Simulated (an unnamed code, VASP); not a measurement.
# RhIn2P3: results and run times by method

The system is a crystal of composition RhIn2P3. A relaxation of cell and atoms at the r²SCAN+rVV10 level (6 atoms, 12×12×2 k mesh) finished in 2.1 h in VASP, with 1 MPI rank on an AMD EPYC (Zen 5).

Starting cell: 6 atoms, space group P-3m1, edges of 3.328, 3.328 and 10.826 Å, angles of 90°, 90° and 120°, 17.31 Å³ per atom. Relaxation of cell and atoms, computed with VASP 6.6.1. Settings: plane waves to 550 eV with PAW (In_d, P, Rh_pv); a 12×12×2 k mesh; no spin polarisation. r²SCAN+rVV10 took 2.1 h with 1 MPI rank on an AMD EPYC (Zen 5). Result: relaxed volume 17.54 Å³/atom, no gap.

The time of r²SCAN+rVV10 includes a first relaxation with PBE, which took 17 min.

Starting cell: 6 atoms, space group P-3m1, edges of 4.674, 4.674 and 7.831 Å, angles of 90°, 90° and 120°, 24.69 Å³ per atom. Relaxation of cell and atoms, run with the unnamed code. Settings: plane waves to 420 eV with PAW; a 6×6×4 k mesh; no spin polarisation; PBEsol. Result: relaxed volume 17.31 Å³/atom, no gap.

Each step of the r²SCAN+rVV10 run was launched with `mpirun -np 1 vasp_std > vasp.out`.

Each time is the wall time of a single run on a shared host, where other jobs can slow it. Results belong to these settings; their convergence is not shown here.
